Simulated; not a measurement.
# Timings for C2H4NaSi: PBE0 and CCSD(T)

C2H4NaSi has 8 atoms, and is taken here with a charge of +1 and with spin multiplicity 1. A run at the CCSD(T)/def2-TZVP level (155 basis functions) took 35 s, on 2 threads of an Intel Xeon at 2.5 GHz (Skylake/Cascade Lake). Every run below took under a minute.

Neighbour distances include: Na–Si 3.40 Å, Si–C 1.87 Å, Na–C 2.58 to 2.80 Å, C–C 1.22 Å. Single points, computed with an electronic-structure code. Each run used 2 threads of an Intel Xeon at 2.5 GHz (Skylake/Cascade Lake).
- PBE0 (def2-TZVPD, 188 functions; also forces): 11 s; energy −529.85786 hartree, HOMO–LUMO gap 7.32 eV
- CCSD(T) (def2-TZVP, 155 functions; 8 frozen orbitals): 35 s; energy −529.30866 hartree, correlation energy −0.63909 hartree

No ratio is drawn from the two times, since the runs differ in settings.

The CCSD(T)/def2-TZVP run was launched with `dft run input.yaml --threads 2 --pin off --max-ram 4350MiB --events-out events.jsonl --progress --plain --runs-dir runs`.

Times are wall-clock times, each measured once on a host shared with other jobs, which makes it rough. The times of the program are those of a development build of December 2026. Unless noted, its times include a search for a lower state from other starts. Results belong to these settings; their convergence is not shown here.
